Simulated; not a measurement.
# C2H9OSbSi at 3 levels of theory: results, times and hardware

C2H9OSbSi (SMILES [CH3][Sb]([CH3])[SiH2]O) has 14 atoms, and is taken here as neutral and with spin multiplicity 1. A run at the CCSD(T)/def2-SVP level (131 basis functions) finished in 23 s, on 2 threads of an Intel Xeon Platinum 8488C (Sapphire Rapids). Every run below took under a minute.

Neighbour distances include: Si–Sb 2.58 Å, C–Sb 2.18 to 2.19 Å, Si–O 1.67 Å, Si–H 1.49 to 1.51 Å. Single points, run with an electronic-structure code. Settings: core potential. Each run used 2 threads of an Intel Xeon Platinum 8488C (Sapphire Rapids).

| Method | Basis | Energy (hartree) | Correlation energy (hartree) | Wall time | Notes |
| --- | --- | --- | --- | --- | --- |
| MP2 | def2-TZVPP (311 functions) | −685.23558 | −1.08536 | 10 s | 12 frozen orbitals |
| CCSD(T) | def2-SVP (131 functions) | −684.63250 | −0.78778 | 23 s | 12 frozen orbitals |

No cost ratio is given, since the runs differ in settings.

Another geometry was used too. Neighbour distances include: Si–Sb 2.56 Å, C–Sb 2.16 Å, Si–O 1.63 Å, Si–H 1.46 to 1.47 Å. Single point, computed with an electronic-structure code. Settings: def2-SVP (131 functions); no search from other starts; core potential. r²SCAN-D4 took 2.2 s on 2 threads of an Intel Xeon Platinum 8488C (Sapphire Rapids). Result: energy −686.38927 hartree, HOMO–LUMO gap 4.79 eV.

The CCSD(T)/def2-SVP run was launched with `dft run input.yaml --threads 2 --pin off --max-ram 6090MiB --events-out events.jsonl --progress --plain --runs-dir runs`.

Each time is the wall time of a single run on a shared host, where other jobs can slow it. The program was a development build of December 2026, and later builds may differ in speed. Unless noted, its times include a search for a lower state from other starts. Results belong to these settings; their convergence is not shown here.
